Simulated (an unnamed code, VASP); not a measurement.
# Timings for Ti8Sn8O32: PBEsol, HSE06 and more

The system is an interface cell of composition Ti8Sn8O32. A run at the HSE06 level (48 atoms, 4×4×1 k mesh) finished in 86 s in the unnamed code, on one NVIDIA H100 GPU and 5 threads of an AMD EPYC 7R13 (Zen 3).

Cell: 48 atoms, edges of 4.591, 4.591 and 25.021 Å, angles of 90°. Single points with forces, populations and analysis of states, computed with the unnamed code. Settings: a 4×4×1 k mesh; no spin polarisation. Each run used one NVIDIA H100 GPU and 5 threads of an AMD EPYC 7R13 (Zen 3).
- r²SCAN (plane waves to 500 eV with PAW): 20 s; gap 2.17 eV, largest force 0.218 eV/Å
- HSE06 (plane waves to 420 eV with PAW; also fields on a grid): 86 s; gap 3.18 eV, largest force 0.161 eV/Å

No ratio is drawn from the two times, since the runs differ in settings.

The cell is the same as above. Single point with forces and stress, run with VASP 6.6.1. Settings: plane waves to 520 eV with PAW (O, Sn_d, Ti_sv); a 5×5×1 k mesh; no spin polarisation. PBEsol result: gap 1.53 eV, largest force 0.025 eV/Å.

The HSE06 run was launched with `dft run in.yaml --threads 5 --pin off --max-ram 61750MiB --runs-dir r --events-out ev --progress --plain --backend cuda --devices 0, --max-vram 37GiB`.

Each time is the wall time of a single run on a shared host, where other jobs can slow it. Other jobs may have used the GPU too. The times of the unnamed code are those of a development build of December 2026. Gaps lie between the cell's highest filled and lowest empty level on the k mesh. The results hold for the settings shown, and need not be converged.
